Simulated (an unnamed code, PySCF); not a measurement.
# C4H6NP: results and run times by method

C4H6NP (SMILES Cn1ccpc1) has 12 atoms, and is taken here as neutral and with spin multiplicity 1. A run at the CCSD(T)/def2-SVP level (118 basis functions) needed 9.9 s in the unnamed code, on 2 threads of an AMD EPYC 9R14 (Zen 4).

Neighbour distances: C–P 1.73 to 1.78 Å, C–N 1.37 to 1.45 Å, C–C 1.37 Å, C–H 1.09 to 1.10 Å. Single points, computed with the unnamed code. Each run used 2 threads of an AMD EPYC 9R14 (Zen 4).
- MP2 (def2-TZVPP, 281 functions; 10 frozen orbitals): 6.9 s; energy −551.22424 hartree, correlation energy −1.00928 hartree
- CCSD(T) (def2-SVP, 118 functions; 10 frozen orbitals): 9.9 s; energy −550.76823 hartree, correlation energy −0.90212 hartree

No cost ratio is given, since the runs differ in settings.

Another geometry was used too. Neighbour distances: C–P 1.72 to 1.76 Å, C–N 1.35 to 1.44 Å, C–C 1.36 Å, C–H 1.07 to 1.09 Å. NMR calculation with field gradients, computed with PySCF 2.14.0 (with in-house routines). Settings: pcSseg-1 (139 functions); density fitting; PBE0. Result: mean C shielding 69.0 ppm, mean H shielding 25.95 ppm, HOMO–LUMO gap 6.23 eV.

Neighbour distances: C–P 1.72 to 1.76 Å, C–N 1.35 to 1.44 Å, C–C 1.36 Å, C–H 1.07 to 1.09 Å. Single point, run with the unnamed code. Settings: def2-SVP (118 functions); no search from other starts. r²SCAN-D4 took 1.4 s on 2 threads of an AMD EPYC 9R14 (Zen 4). Result: energy −551.72003 hartree.

The CCSD(T)/def2-SVP run was launched with `dft run input.yaml --threads 2 --pin off --max-ram 4350MiB --events-out events.jsonl --progress --plain --runs-dir runs`.

Times are wall-clock times, each measured once on a host shared with other jobs, which makes it rough. The times of the unnamed code are those of a development build of December 2026. Unless noted, its times include a search for a lower state from other starts. Results belong to these settings; their convergence is not shown here.
